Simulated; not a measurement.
# What PBE and PBE0 cost for WN4H6

WN4H6 has 11 atoms, and is taken here with a charge of −1 and with spin multiplicity 2. A run at the PBE0-D4/def2-TZVPD level (245 basis functions) finished in 27 s, on 4 threads of an Arm Neoverse V2, building on an earlier run. Every run below took under a minute.

Neighbour distances: W–N 1.78 to 1.97 Å, N–H 1.02 Å. Single points, computed with an electronic-structure code. Settings: def2-TZVPD (245 functions); unrestricted; no search from other starts; core potential; started from an earlier run. Hardware for each run: 4 threads of an Arm Neoverse V2.

| Method | Energy (hartree) | Wall time |
| --- | --- | --- |
| PBE-D4 | −289.70220 | 22 s |
| r²SCAN-D4 | −289.81535 | 45 s |
| PBE0-D4 | −289.62729 | 27 s |

No ratio to PBE-D4 is drawn for r²SCAN-D4 or PBE0-D4, because of a start from an earlier run. The highest filled level lies above zero in at least one run, where the extra charge is then held only by the finite basis.

The PBE0-D4 run was launched with `dft run in.yaml --threads 4 --pin off --events-out ev --progress --plain --max-ram 3916MiB`.

Times are wall-clock times, each measured once on a shared host, where other jobs can slow it. The times of the program are those of a development build of December 2026. The results hold for the settings shown, and need not be converged.
